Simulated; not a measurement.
The cost of calculations on C2H5NS

C2H5NS (SMILES CC(N)=S) has 9 atoms, and is taken here as neutral and with spin multiplicity 3, which need not be its ground state. A run at the PBE0-DH/cc-pVDZ level (85 basis functions) needed 28 s, on 2 threads of an Arm Neoverse V2.

Neighbour distances include: C–S 1.65 Å, C–N 1.35 Å, C–C 1.51 Å, N–H 1.01 Å. Single point with forces, computed with an electronic-structure code. Settings: def2-TZVP (160 functions); unrestricted. B3LYP-D4 took 6.7 s on 4 threads of an Arm Neoverse V2. Result: energy −532.15172 hartree, dipole 1.94 D.

Another geometry was used too. Neighbour distances include: C–S 1.64 Å, C–N 1.34 Å, C–C 1.50 Å, N–H 1.01 Å. Single point with forces, run with an electronic-structure code. Settings: cc-pVDZ (85 functions); unrestricted. PBE0-DH (8 frozen orbitals) took 28 s on 2 threads of an Arm Neoverse V2. Result: energy −531.72826 hartree.

The PBE0-DH/cc-pVDZ run was launched with:
    dft run in.yaml --threads 2 --pin off --events-out ev --progress --plain --max-ram 4352MiB

Times are wall-clock times, each measured once on a host shared with other jobs, which makes it rough. The program was a development build of December 2026, and later builds may differ in speed. Unless noted, its times include a search for a lower state from other starts. The results hold for the settings shown, and need not be converged.
